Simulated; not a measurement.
C4H6ClF3 at 2 levels of theory: results, times and hardware

C4H6ClF3 (SMILES CC(CF)C(F)(F)Cl) has 14 atoms, and is taken here as neutral and with spin multiplicity 1. A run at the r²SCAN-D4/def2-SVP level (146 basis functions) took 1.6 s, on 4 threads of an Arm Neoverse V2. Every run below took under ten seconds.

Neighbour distances: C–Cl 1.79 Å, C–F 1.35 to 1.37 Å, C–C 1.52 to 1.53 Å, C–H 1.09 Å. Single points, computed with an electronic-structure code. Each one ran with 4 threads of an Arm Neoverse V2.

Method     Basis                     Energy (hartree)  Wall time  Notes
r²SCAN-D4  def2-SVP (146 functions)  −915.03363        1.6 s      no search from other starts
HF         STO-3G (50 functions)     −901.82511        0.18 s

No cost ratio is given, since the runs differ in settings.

The r²SCAN-D4/def2-SVP run was launched with:
    dft run input.yaml --threads 4 --pin off --max-ram 7830MiB --events-out events.jsonl --progress --plain --runs-dir runs

Each time is the wall time of a single run on a shared host, where other jobs can slow it. The program was a development build of December 2026, and later builds may differ in speed. Unless noted, its times include a search for a lower state from other starts. Results belong to these settings; their convergence is not shown here.
